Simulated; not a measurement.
# What HF and r²SCAN cost for GaSbHO

GaSbHO has 4 atoms, and is taken here with a charge of −1 and with spin multiplicity 1. A run at the r²SCAN-D4/def2-SVPD level (101 basis functions) needed 6.6 s, on 1 thread of an AMD EPYC (Zen 3). Every run below took under a minute.

Neighbour distances: Ga–Sb 3.21 Å, Sb–O 2.01 Å, Ga–O 1.82 Å. No bond of normal length joins GaSbO and H, which come within 2.50 Å. Single points, run with an electronic-structure code. Each one ran with 1 thread of an AMD EPYC (Zen 3).
- r²SCAN-D4 (def2-SVPD, 101 functions; no search from other starts; core potential): 6.6 s; energy −2240.68508 hartree, HOMO–LUMO gap 0.45 eV
- HF (STO-3G, 51 functions): 13 s; energy −8226.37967 hartree

No cost ratio is given, since the runs differ in settings. The highest filled level lies above zero in at least one run, where the extra charge is then held only by the finite basis.

The r²SCAN-D4/def2-SVPD run was launched with `dft run input.yaml --threads 1 --pin off --max-ram 2610MiB --events-out events.jsonl --progress --plain --runs-dir runs`.

Each time is the wall time of a single run on a shared host, where other jobs can slow it. The program was a development build of December 2026, and later builds may differ in speed. Unless noted, its times include a search for a lower state from other starts. Results belong to these settings; their convergence is not shown here.
